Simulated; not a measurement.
# How long does MP2 take for CrCl3?

CrCl3 has 4 atoms, and is taken here with a charge of +1 and with spin multiplicity 1. A run at the MP2/cc-pVDZ level (97 basis functions) finished in 11 s, on 2 threads of an Intel Xeon 6975P-C (Granite Rapids). Every run below took under a minute.

Neighbour distances: Cr–Cl 2.12 Å. Single points, run with an electronic-structure code. Settings: no search from other starts. Each one ran with 2 threads of an Intel Xeon 6975P-C (Granite Rapids).

| Method | Basis | Energy (hartree) | Correlation energy (hartree) | HOMO–LUMO gap (eV) | Wall time | Notes |
| --- | --- | --- | --- | --- | --- | --- |
| LDA | def2-TZVP (156 functions) | −2418.19244 | – | – | 1.0 s | started from an earlier run |
| PBE-D4 | def2-TZVP (156 functions) | −2424.10901 | – | 0.08 | 1.8 s | started from an earlier run |
| r²SCAN-D4 | def2-TZVP (156 functions) | −2424.75620 | – | 0.77 | 2.9 s | started from an earlier run |
| HF | def2-TZVP (156 functions) | −2421.44801 | – | 10.43 | 4.3 s | started from an earlier run |
| HSE06-D4 | def2-TZVP (156 functions) | −2424.13668 | – | 3.07 | 6.5 s | started from an earlier run |
| PBE0-D4 | def2-TZVP (156 functions) | −2424.16624 | – | 3.88 | 6.0 s | started from an earlier run |
| r²SCAN0-D4 | def2-TZVP (156 functions) | −2424.65728 | – | 4.36 | 10 s | started from an earlier run |
| MP2 | cc-pVDZ (97 functions) | −2422.31754 | −0.88696 | – | 11 s | 20 frozen orbitals; also forces |

No ratio to PBE-D4/def2-TZVP is drawn for the higher levels, because of different settings or a start from an earlier run.

The MP2/cc-pVDZ run was launched with `dft run in.yaml --threads 2 --pin off --events-out ev --progress --plain --max-ram 4352MiB`.

Each time is the wall time of a single run on a shared host, where other jobs can slow it. The program was a development build of December 2026, and later builds may differ in speed. The results hold for the settings shown, and need not be converged.
